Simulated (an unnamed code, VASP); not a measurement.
ScTlH6 at 2 levels of theory: results, times and hardware

The system is a crystal of composition ScTlH6. A relaxation of cell and atoms at the r²SCAN+rVV10 level (8 atoms, 6×6×6 k mesh) needed 78 min in VASP, with 1 MPI rank on an Intel Xeon Platinum 8488C (Sapphire Rapids).

Starting cell: 8 atoms, space group R-3, edges of 5.374 Å, angles of 51.3°, 10.91 Å³ per atom. Relaxation of cell and atoms, computed with VASP 6.6.1. Settings: plane waves to 550 eV with PAW (H, Sc_sv, Tl_d); a 6×6×6 k mesh; no spin polarisation. r²SCAN+rVV10 took 78 min with 1 MPI rank on an Intel Xeon Platinum 8488C (Sapphire Rapids). Result: relaxed volume 11.54 Å³/atom, gap 0.89 eV.

The time of r²SCAN+rVV10 includes a first relaxation with PBE, which took 11 min.

Starting cell: 8 atoms, space group R-3, edges of 5.291 Å, angles of 58.1°, 12.53 Å³ per atom. Relaxation of cell and atoms, run with the unnamed code. Settings: plane waves to 420 eV with PAW; a 6×6×6 k mesh; no spin polarisation; PBEsol. Result: relaxed volume 10.91 Å³/atom, gap 0.06 eV.

Each step of the r²SCAN+rVV10 run was launched with:
    mpirun -np 1 vasp_std > vasp.out

Each time is the wall time of a single run on a host shared with other jobs, which makes it rough. Gaps are read on the k mesh, which can miss the band edges. Results belong to these settings; their convergence is not shown here.
